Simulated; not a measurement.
# Timings for Al2Cl6: PBE, PBE0 and more

Al2Cl6 has 8 atoms, and is taken here as neutral and with spin multiplicity 3, which need not be its ground state. A run at the PBE0-D4/def2-TZVP level (296 basis functions) needed 48 s, on 4 threads of an Arm Neoverse V1. Every run below took under five minutes.

Neighbour distances: Al–Cl 2.09 to 2.29 Å. Single points, computed with an electronic-structure code. Settings: def2-TZVP (296 functions); unrestricted; no search from other starts. Each run used 4 threads of an Arm Neoverse V1.

| Method | Energy (hartree) | Wall time | Notes |
| --- | --- | --- | --- |
| PBE-D4 | −3245.02157 | 21 s | started from an earlier run |
| r²SCAN-D4 | −3246.17006 | 1.7 min | started from an earlier run |
| PBE0-D4 | −3245.25805 | 48 s |  |

No ratio to PBE-D4 is drawn for r²SCAN-D4 or PBE0-D4, because of different settings or a start from an earlier run.

The PBE0-D4 run was launched with `dft run in.yaml --threads 4 --pin off --events-out ev --progress --plain --max-ram 4787MiB`.

Times are wall-clock times, each measured once on a host shared with other jobs, which makes it rough. The times of the program are those of a development build of December 2026. The results hold for the settings shown, and need not be converged.
